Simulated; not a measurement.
# How long does CCSD(T) take for C4H4BClO?

C4H4BClO (SMILES Bc1ccoc1Cl) has 11 atoms, and is taken here as neutral and with spin multiplicity 1. A run at the CCSD(T)/def2-SVP level (122 basis functions) needed 25 s, on 2 threads of an Arm Neoverse V2. Every run below took under a minute.

Neighbour distances include: C–Cl 1.69 Å, C–O 1.33 to 1.37 Å, C–C 1.35 to 1.45 Å, B–C 1.52 Å. Single points, run with an electronic-structure code. Hardware for each run: 2 threads of an Arm Neoverse V2.

| Method | Basis | Energy (hartree) | Correlation energy (hartree) | Wall time | Notes |
| --- | --- | --- | --- | --- | --- |
| MP2 | def2-TZVPP (284 functions) | −714.05152 | −1.14312 | 14 s | 11 frozen orbitals |
| CCSD(T) | def2-SVP (122 functions) | −713.45514 | −0.99323 | 25 s | 11 frozen orbitals |

No cost ratio is given, since the runs differ in settings.

Another geometry was used too. Neighbour distances include: C–Cl 1.69 Å, C–O 1.34 to 1.36 Å, C–C 1.35 to 1.44 Å, B–C 1.53 Å. Single point, run with an electronic-structure code. Settings: def2-SVP (122 functions); no search from other starts. r²SCAN-D4 took 3.0 s on 2 threads of an Arm Neoverse V2. Result: energy −714.55441 hartree, HOMO–LUMO gap 3.60 eV.

The CCSD(T)/def2-SVP run was launched with `dft run input.yaml --threads 2 --pin off --max-ram 5220MiB --events-out events.jsonl --progress --plain --runs-dir runs`.

Times are wall-clock times, each measured once on a shared host, where other jobs can slow it. The times of the program are those of a development build of December 2026. Unless noted, its times include a search for a lower state from other starts. The results hold for the settings shown, and need not be converged.
